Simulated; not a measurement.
Timings for C5H7FN2: HF and r²SCAN

C5H7FN2 (SMILES Cn1cc(CF)cn1) has 15 atoms, and is taken here as neutral and with spin multiplicity 1. A run at the r²SCAN-D4/def2-SVP level (147 basis functions) finished in 1.6 s, on 4 threads of an Arm Neoverse V2.

Neighbour distances include: C–F 1.37 Å, N–N 1.33 Å, C–N 1.32 to 1.43 Å, C–C 1.38 to 1.49 Å. Single points, computed with an electronic-structure code. Each one ran with 4 threads of an Arm Neoverse V2.

Method     Basis                     Energy (hartree)  Wall time  Notes
r²SCAN-D4  def2-SVP (147 functions)  −403.54353        1.6 s      no search from other starts
HF         STO-3G (47 functions)     −396.58138        0.16 s

No cost ratio is given, since the runs differ in settings.

The r²SCAN-D4/def2-SVP run was launched with:
    dft run input.yaml --threads 4 --pin off --max-ram 7830MiB --events-out events.jsonl --progress --plain --runs-dir runs

Each time is the wall time of a single run on a host shared with other jobs, which makes it rough. The program was a development build of December 2026, and later builds may differ in speed. Unless noted, its times include a search for a lower state from other starts. Results belong to these settings; their convergence is not shown here.
